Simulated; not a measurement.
# How long does HSE06 take for ZnSi15C16H?

The system is a supercell of composition ZnSi15C16H with a charge of −1 per cell. A run at the HSE06 level (33 atoms, 1×1×1 shifted k mesh) took 13 s, on 8 threads of an Arm Neoverse V1, building on an earlier run. Every run below took under a minute.

Cell: 33 atoms, edges of 6.188, 6.188 and 10.129 Å, angles of 90°, 90° and 120°, 10.18 Å³ per atom. Single points with forces, computed with an electronic-structure code. Settings: a 1×1×1 shifted k mesh; no spin polarisation. Hardware for each run: 8 threads of an Arm Neoverse V1.

| Method | Basis | Gap (eV) | Largest force (eV/Å) | Wall time | Notes |
| --- | --- | --- | --- | --- | --- |
| PBE | PAW (an earlier set), 550 eV | 3.30 | 0.015 | 2.3 s |  |
| r²SCAN | PAW (an earlier set), 500 eV | 3.71 | 0.356 | 3.2 s |  |
| HSE06 | PAW (an earlier set), 420 eV | – | 0.286 | 13 s | started from an earlier run; also populations and analysis of states |

No ratio to PBE is drawn for r²SCAN or HSE06, since the runs differ in settings. At one k point in this cell, the results of HSE06 may be off.

The HSE06 run was launched with `dft run input.yaml --threads 8 --pin off --max-ram 19783MiB --backend cpu --events-out ev --progress --plain --runs-dir out`.

Each time is the wall time of a single run on a shared host, where other jobs can slow it. The program was a development build of December 2026, and later builds may differ in speed. Gaps lie between the cell's highest filled and lowest empty level on the k mesh. The 1×1×1 mesh is coarse, and a denser one would cost more. The results hold for the settings shown, and need not be converged.
